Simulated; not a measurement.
# C4H5FO at 3 levels of theory: results, times and hardware

C4H5FO (SMILES O=CC1(F)CC1) has 11 atoms, and is taken here as neutral and with spin multiplicity 1. A run at the CCSD(T)/def2-SVP level (109 basis functions) finished in 16 s, on 2 threads of an Arm Neoverse V1. Every run below took under a minute.

Neighbour distances: C–F 1.37 Å, C–O 1.21 Å, C–C 1.49 to 1.51 Å, C–H 1.09 to 1.12 Å. Single points, computed with an electronic-structure code. Hardware for each run: 2 threads of an Arm Neoverse V1.
- MP2 (def2-TZVPP, 256 functions; 6 frozen orbitals): 7.2 s; energy −329.89275 hartree, correlation energy −1.12481 hartree
- CCSD(T) (def2-SVP, 109 functions; 6 frozen orbitals): 16 s; energy −329.34743 hartree, correlation energy −0.96582 hartree

No ratio is drawn from the two times, since the runs differ in settings.

Another geometry was used too. Neighbour distances: C–F 1.37 Å, C–O 1.20 Å, C–C 1.47 to 1.51 Å, C–H 1.08 to 1.11 Å. Single point, computed with an electronic-structure code. Settings: def2-SVP (109 functions); no search from other starts. r²SCAN-D4 took 2.0 s on 2 threads of an Arm Neoverse V1. Result: energy −330.03090 hartree, HOMO–LUMO gap 4.44 eV.

The CCSD(T)/def2-SVP run was launched with `dft run input.yaml --threads 2 --pin off --max-ram 5220MiB --events-out events.jsonl --progress --plain --runs-dir runs`.

Times are wall-clock times, each measured once on a shared host, where other jobs can slow it. The times of the program are those of a development build of December 2026. Unless noted, its times include a search for a lower state from other starts. Results belong to these settings; their convergence is not shown here.
